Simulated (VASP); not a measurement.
# Rb2NaScCl6 at 2 levels of theory: results, times and hardware

The system is a crystal of composition Rb2NaScCl6. A run at the r²SCAN level (10 atoms, 3×3×3 k mesh) finished in 8.2 min in VASP, with 1 MPI rank on an AMD EPYC 7R13 (Zen 3). Every run below took under ten minutes.

Starting cell: 10 atoms, space group Fm-3m, edges of 7.116 Å, angles of 60°, 25.48 Å³ per atom. Relaxation of cell and atoms, run with VASP 6.6.1. Settings: plane waves to 500 eV with PAW (Cl, Na_pv, Rb_sv, Sc_sv); a 5×5×5 k mesh; no spin polarisation. LDA took 8.0 min with 1 MPI rank on an AMD EPYC (Zen 5). Result: relaxed volume 25.47 Å³/atom, gap 3.86 eV.

Another cell: 10 atoms, space group Fm-3m, edges of 7.341 Å, angles of 60°, 27.97 Å³ per atom. Single point with forces and stress, computed with VASP 6.6.1. Settings: plane waves to 520 eV with PAW (Cl, Na_pv, Rb_sv, Sc_sv); a 3×3×3 k mesh; no spin polarisation. r²SCAN took 8.2 min with 1 MPI rank on an AMD EPYC 7R13 (Zen 3). Result: gap 4.42 eV, pressure −0.1 GPa.

The time of r²SCAN includes a first step with PBE, which took 1.9 min.

Each step of the r²SCAN run was launched with `mpirun -np 1 vasp_std > vasp.out`.

Each time is the wall time of a single run on a shared host, where other jobs can slow it. Gaps are read on the k mesh, which can miss the band edges. The results hold for the settings shown, and need not be converged.
